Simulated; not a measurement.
# C3H5FS2 at 3 levels of theory: results, times and hardware

C3H5FS2 (SMILES CSC(=S)CF) has 11 atoms, and is taken here as neutral and with spin multiplicity 1. A run at the CCSD(T)/def2-SVP level (117 basis functions) finished in 15 s, on 2 threads of an Intel Xeon. Every run below took under a minute.

Neighbour distances: C–S 1.64 to 1.81 Å, C–F 1.38 Å, C–C 1.52 Å, C–H 1.10 Å. Single points, run with an electronic-structure code. Each run used 2 threads of an Intel Xeon.
- MP2 (def2-TZVPP, 278 functions; 14 frozen orbitals): 12 s; energy −1012.19985 hartree, correlation energy −1.10042 hartree
- CCSD(T) (def2-SVP, 117 functions; 14 frozen orbitals): 15 s; energy −1011.50808 hartree, correlation energy −0.94312 hartree

No cost ratio is given, since the runs differ in settings.

Another geometry was used too. Neighbour distances: C–S 1.63 to 1.81 Å, C–F 1.37 Å, C–C 1.50 Å, C–H 1.08 to 1.10 Å. Single point, run with an electronic-structure code. Settings: def2-SVP (117 functions); no search from other starts. r²SCAN-D4 took 2.1 s on 2 threads of an Intel Xeon. Result: energy −1012.96153 hartree.

The CCSD(T)/def2-SVP run was launched with `dft run input.yaml --threads 2 --pin off --max-ram 4350MiB --events-out events.jsonl --progress --plain --runs-dir runs`.

Each time is the wall time of a single run on a shared host, where other jobs can slow it. The times of the program are those of a development build of December 2026. Unless noted, its times include a search for a lower state from other starts. Results belong to these settings; their convergence is not shown here.
